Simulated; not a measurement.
C5H7F3 at 2 levels of theory: results, times and hardware

C5H7F3 (SMILES CC=C(CF)C(F)F) has 15 atoms, and is taken here as neutral and with spin multiplicity 1. A run at the r²SCAN-D4/def2-SVP level (147 basis functions) needed 2.3 s, on 4 threads of an Arm Neoverse V1.

Neighbour distances: C–F 1.35 to 1.38 Å, C–C 1.33 to 1.51 Å, C–H 1.08 to 1.10 Å. Single points, computed with an electronic-structure code. Each one ran with 4 threads of an Arm Neoverse V1.

Method     Basis                     Energy (hartree)  Wall time  Notes
r²SCAN-D4  def2-SVP (147 functions)  −493.62573        2.3 s      no search from other starts
HF         STO-3G (47 functions)     −485.17591        0.20 s

No ratio is drawn from the two times, since the runs differ in settings.

The r²SCAN-D4/def2-SVP run was launched with:
    dft run input.yaml --threads 4 --pin off --max-ram 7830MiB --events-out events.jsonl --progress --plain --runs-dir runs

Each time is the wall time of a single run on a host shared with other jobs, which makes it rough. The times of the program are those of a development build of December 2026. Unless noted, its times include a search for a lower state from other starts. The results hold for the settings shown, and need not be converged.
